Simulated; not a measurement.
# How long does CCSD(T) take for BSnH4Cl?

BSnH4Cl has 7 atoms, and is taken here as neutral and with spin multiplicity 1. A run at the CCSD(T)/def2-TZVPP level (179 basis functions) took 55 s, on 2 threads of an Arm Neoverse V2. Every run below took under a minute.

Neighbour distances include: B–Sn 2.07 Å, B–Cl 1.90 Å, Sn–H 1.70 to 1.71 Å, Cl–H 1.32 Å. Single points, computed with an electronic-structure code. Settings: def2-TZVPP (179 functions); core potential. Each one ran with 2 threads of an Arm Neoverse V2.
- PBE-D4: 1.9 s; energy −701.43103 hartree
- r²SCAN-D4: 3.8 s; energy −701.69349 hartree
- B3LYP-D4: 2.1 s; energy −701.76625 hartree
- PBE0-D4: 2.5 s; energy −701.48015 hartree, HOMO–LUMO gap 3.56 eV
- ωB97M-V: 8.0 s; energy −701.55689 hartree
- CCSD(T) (10 frozen orbitals): 55 s; energy −700.45761 hartree, correlation energy −0.71474 hartree

With matching settings and hardware, r²SCAN-D4 took about 2.1 times as long as PBE-D4, ωB97M-V about 4.3 times and CCSD(T) about 29 times.

The CCSD(T) run was launched with `dft run in.yaml --threads 2 --pin off --events-out ev --progress --plain --max-ram 4352MiB`.

Times are wall-clock times, each measured once on a shared host, where other jobs can slow it. The times of the program are those of a development build of December 2026. Unless noted, its times include a search for a lower state from other starts. The results hold for the settings shown, and need not be converged.
